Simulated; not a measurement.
# What PBE and PBE0 cost for C12H6S3

C12H6S3 has 21 atoms, and is taken here with a charge of +1 and with spin multiplicity 2. A run at the PBE0-D4/def2-SVP level (252 basis functions) took 56 s, on 4 threads of an Arm Neoverse V1. Every run below took under five minutes.

Neighbour distances: C–S 1.74 to 1.75 Å, C–C 1.37 to 1.44 Å, C–H 1.10 Å. Single points, computed with an electronic-structure code. Settings: unrestricted; no search from other starts. Hardware for each run: 4 threads of an Arm Neoverse V1.

| Method | Basis | Energy (hartree) | Wall time | Notes |
| --- | --- | --- | --- | --- |
| PBE-D4 | def2-SVP (252 functions) | −1653.47702 | 39 s | started from an earlier run |
| wPBEh | 6-31G* (234 functions) | −1657.35984 | 2.3 min | scalar-relativistic; also forces |
| PBE0-D4 | def2-SVP (252 functions) | −1653.58735 | 56 s |  |

No ratio to PBE-D4/def2-SVP is drawn for PBE0-D4/def2-SVP, since the runs differ in settings.

The PBE0-D4/def2-SVP run was launched with `dft run in.yaml --threads 4 --pin off --events-out ev --progress --plain --max-ram 6963MiB`.

Each time is the wall time of a single run on a shared host, where other jobs can slow it. The program was a development build of December 2026, and later builds may differ in speed. Results belong to these settings; their convergence is not shown here.
